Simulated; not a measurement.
# How long does B3LYP take for CSi4?

CSi4 has 5 atoms, and is taken here as neutral and with spin multiplicity 1. A run at the B3LYP-D4/def2-TZVP level (179 basis functions) took 2.2 s, on 4 threads of an Arm Neoverse V1, building on an earlier run. Every run below took under ten seconds.

Neighbour distances: Si–Si 2.18 Å, Si–C 1.70 Å. Single points, computed with an electronic-structure code. Settings: def2-TZVP (179 functions); no search from other starts; started from an earlier run. Each one ran with 4 threads of an Arm Neoverse V1.
- PBE-D4 (also forces): 1.7 s; energy −1195.27188 hartree, HOMO–LUMO gap 0.69 eV
- r²SCAN-D4: 3.2 s; energy −1195.74697 hartree, HOMO–LUMO gap 0.76 eV
- HF: 5.5 s; energy −1193.32970 hartree, HOMO–LUMO gap 6.09 eV
- B3LYP-D4: 2.2 s; energy −1195.95172 hartree, HOMO–LUMO gap 1.33 eV
- PBE0-D4: 3.4 s; energy −1195.32901 hartree, HOMO–LUMO gap 1.51 eV

No ratio to PBE-D4 is drawn for r²SCAN-D4, B3LYP-D4 or PBE0-D4, since the runs differ in settings.

The B3LYP-D4 run was launched with `dft run in.yaml --threads 4 --pin off --events-out ev --progress --plain --max-ram 4787MiB`.

Times are wall-clock times, each measured once on a shared host, where other jobs can slow it. The program was a development build of December 2026, and later builds may differ in speed. Results belong to these settings; their convergence is not shown here.
